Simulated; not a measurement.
# Si2NF3: results and run times by method

Si2NF3 (SMILES F[Si](F)(F)N=[Si]) has 6 atoms, and is taken here as neutral and with spin multiplicity 1. A run at the MP2/def2-TZVPP level (208 basis functions) took 7.8 s, on 2 threads of an Intel Xeon Platinum 8259CL (Cascade Lake). Every run below took under a minute.

Neighbour distances: Si–F 1.60 Å, Si–N 1.57 to 1.67 Å. Single points, computed with an electronic-structure code. Each one ran with 2 threads of an Intel Xeon Platinum 8259CL (Cascade Lake).
- PBE0 (def2-TZVPD, 243 functions; also forces): 11 s; energy −933.09516 hartree, HOMO–LUMO gap 6.80 eV, dipole 4.31 D
- MP2 (def2-TZVPP, 208 functions; 14 frozen orbitals): 7.8 s; energy −932.20907 hartree, correlation energy −1.14012 hartree
- CCSD(T) (def2-SVP, 92 functions; 14 frozen orbitals): 7.8 s; energy −931.29801 hartree, correlation energy −0.90879 hartree

No ratio to PBE0/def2-TZVPD is drawn for MP2/def2-TZVPP or CCSD(T)/def2-SVP, since the runs differ in settings.

Another geometry was used too. Neighbour distances: Si–F 1.59 Å, Si–N 1.61 to 1.67 Å. Single point, run with an electronic-structure code. Settings: def2-SVP (92 functions); no search from other starts. r²SCAN-D4 took 2.1 s on 2 threads of an Intel Xeon Platinum 8259CL (Cascade Lake). Result: energy −932.81449 hartree, HOMO–LUMO gap 5.06 eV.

The MP2/def2-TZVPP run was launched with `dft run input.yaml --threads 2 --pin off --max-ram 4350MiB --events-out events.jsonl --progress --plain --runs-dir runs`.

Times are wall-clock times, each measured once on a shared host, where other jobs can slow it. The times of the program are those of a development build of December 2026. Unless noted, its times include a search for a lower state from other starts. Results belong to these settings; their convergence is not shown here.
